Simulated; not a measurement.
# Timings for Hf2ReRh: PBE and r²SCAN

The system is a crystal of composition Hf2ReRh. A relaxation of cell and atoms at the r²SCAN level (4 atoms, 12×12×12 k mesh) took 1.8 min, on 1 thread of an Intel Xeon Platinum 8488C (Sapphire Rapids).

Starting cell: 4 atoms, space group Fm-3m, edges of 4.632 Å, angles of 60°, 17.56 Å³ per atom. Relaxations of cell and atoms, run with an electronic-structure code. Settings: a 12×12×12 k mesh; no spin polarisation.
- PBE (plane waves to 420 eV with PAW): 58 s on 1 thread of an Arm Neoverse V2; relaxed volume 17.51 Å³/atom, no gap
- r²SCAN (plane waves to 500 eV with PAW): 1.8 min on 1 thread of an Intel Xeon Platinum 8488C (Sapphire Rapids); relaxed volume 17.23 Å³/atom, no gap

No cost ratio is given, since the runs differ in hardware and settings.

The r²SCAN run was launched with `dft run input.yaml --threads 1 --pin off --max-ram 2560MiB --backend cpu --events-out ev --progress --plain --runs-dir out`.

Each time is the wall time of a single run on a shared host, where other jobs can slow it. The program was a development build of December 2026, and later builds may differ in speed. The results hold for the settings shown, and need not be converged.
